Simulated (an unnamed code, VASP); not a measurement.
# Zr32NO63: results and run times by method

The system is a supercell of composition Zr32NO63 with a charge of +1 per cell. A run at the HSE06 level (96 atoms, 1×1×1 k mesh) took 74 s in the unnamed code, on 8 threads of an Intel Xeon 6975P-C (Granite Rapids), building on an earlier run.

Cell: 96 atoms, edges of 10.241, 10.241 and 10.568 Å, angles of 90°, 11.55 Å³ per atom. Single points with forces, run with the unnamed code. Settings: a 1×1×1 k mesh; no spin polarisation. Each run used 8 threads of an Intel Xeon 6975P-C (Granite Rapids).
- PBE (plane waves to 420 eV with PAW (an earlier set); started from an earlier run): 2.6 s; gap 2.78 eV, largest force 0.017 eV/Å
- r²SCAN (plane waves to 500 eV with PAW (an earlier set)): 9.0 s; gap 3.18 eV, largest force 0.064 eV/Å
- HSE06 (plane waves to 420 eV with PAW (an earlier set); started from an earlier run; also populations and analysis of states): 74 s; gap 4.21 eV, largest force 0.382 eV/Å

No ratio to PBE is drawn for r²SCAN or HSE06, since the runs differ in settings. The gap is 1.43 eV wider with HSE06 than with PBE.

The cell is the same as above. Single point with forces and stress, run with VASP 6.6.1. Settings: plane waves to 580 eV with PAW (N, O, Zr_sv); a 1×1×1 k mesh; no spin polarisation; r²SCAN. Result: largest force 0.171 eV/Å.

The HSE06 run was launched with `dft run input.yaml --threads 8 --pin off --max-ram 19783MiB --backend cpu --events-out ev --progress --plain --runs-dir out`.

Each time is the wall time of a single run on a shared host, where other jobs can slow it. The times of the unnamed code are those of a development build of December 2026. Gaps lie between the cell's highest filled and lowest empty level on the k mesh. The results hold for the settings shown, and need not be converged.
